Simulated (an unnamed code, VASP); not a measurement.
# Timings for KNaCl2: PBEsol and r²SCAN

The system is a crystal of composition KNaCl2. A relaxation of cell and atoms at the r²SCAN+rVV10 level (8 atoms, 6×6×6 k mesh) finished in 2.4 h in VASP, with 1 MPI rank on an AMD EPYC (Zen 5).

Starting cell: 8 atoms, space group I4_1/amd, edges of 7.247 Å, angles of 131.1°, 131.1° and 71.7°, 26.46 Å³ per atom. Relaxation of cell and atoms, computed with VASP 6.6.1. Settings: plane waves to 550 eV with PAW (Cl, K_sv, Na_pv); a 6×6×6 k mesh; no spin polarisation. r²SCAN+rVV10 took 2.4 h with 1 MPI rank on an AMD EPYC (Zen 5). Result: relaxed volume 26.18 Å³/atom, gap 5.74 eV.

The time of r²SCAN+rVV10 includes a first relaxation with PBE, which took 23 min.

Starting cell: 8 atoms, space group I4_1/amd, edges of 7.350 Å, angles of 132.8°, 132.8° and 68.9°, 26.20 Å³ per atom. Relaxation of cell and atoms, computed with the unnamed code. Settings: plane waves to 420 eV with PAW; a 6×6×6 k mesh; no spin polarisation. PBEsol result: relaxed volume 26.46 Å³/atom, gap 4.91 eV.

Each step of the r²SCAN+rVV10 run was launched with `mpirun -np 1 vasp_std > vasp.out`.

Times are wall-clock times, each measured once on a shared host, where other jobs can slow it. The unnamed code was a development build of December 2026. Gaps are read on the k mesh, which can miss the band edges. The results hold for the settings shown, and need not be converged.
